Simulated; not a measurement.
# Timings for C2H6AlFSi: HF and r²SCAN

C2H6AlFSi (SMILES [F][AlH][CH]=C[SiH3]) has 11 atoms, and is taken here as neutral and with spin multiplicity 1. A run at the r²SCAN-D4/def2-SVP level (108 basis functions) needed 2.2 s, on 2 threads of an Arm Neoverse V2.

Neighbour distances include: Al–F 1.65 Å, Si–C 1.89 Å, Al–C 1.97 Å, C–C 1.34 Å. Single points, computed with an electronic-structure code. Each run used 2 threads of an Arm Neoverse V2.
- r²SCAN-D4 (def2-SVP, 108 functions; no search from other starts): 2.2 s; energy −711.16578 hartree
- HF (STO-3G, 39 functions): 0.16 s; energy −700.96600 hartree

No cost ratio is given, since the runs differ in settings.

The r²SCAN-D4/def2-SVP run was launched with `dft run input.yaml --threads 2 --pin off --max-ram 4350MiB --events-out events.jsonl --progress --plain --runs-dir runs`.

Each time is the wall time of a single run on a host shared with other jobs, which makes it rough. The program was a development build of December 2026, and later builds may differ in speed. Unless noted, its times include a search for a lower state from other starts. The results hold for the settings shown, and need not be converged.
